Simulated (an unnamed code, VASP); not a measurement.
# RuSi at 2 levels of theory: results, times and hardware

The system is a crystal of composition RuSi. A relaxation of cell and atoms at the r²SCAN+rVV10 level (2 atoms, 8×8×8 k mesh) finished in 11 s in the unnamed code, on 2 threads of an Arm Neoverse V1.

Starting cell: 2 atoms, space group F-43m, edges of 3.718 Å, angles of 60°, 18.17 Å³ per atom. Relaxation of cell and atoms, run with the unnamed code. Settings: plane waves to 500 eV with PAW; an 8×8×8 k mesh; no spin polarisation. r²SCAN+rVV10 took 11 s on 2 threads of an Arm Neoverse V1. Result: relaxed volume 18.28 Å³/atom, gap 0.40 eV.

Another cell: 2 atoms, space group F-43m, edges of 3.758 Å, angles of 60°, 18.77 Å³ per atom. Single point with field gradients, computed with VASP 6.6.1. Settings: plane waves to 520 eV with PAW (Ru_pv, Si); an 11×11×11 k mesh; no spin polarisation; LDA with 1 MPI rank on an Intel Xeon Platinum 8488C (Sapphire Rapids). Result: gap 0.33 eV, pressure −6.5 GPa.

The r²SCAN+rVV10 run was launched with `dft run input.yaml --threads 2 --pin off --max-ram 2211MiB --backend cpu --events-out ev --progress --plain --runs-dir out`.

Each time is the wall time of a single run on a host shared with other jobs, which makes it rough. The unnamed code was a development build of December 2026, and later builds may differ in speed. Gaps are read on the k mesh, which can miss the band edges. The results hold for the settings shown, and need not be converged.
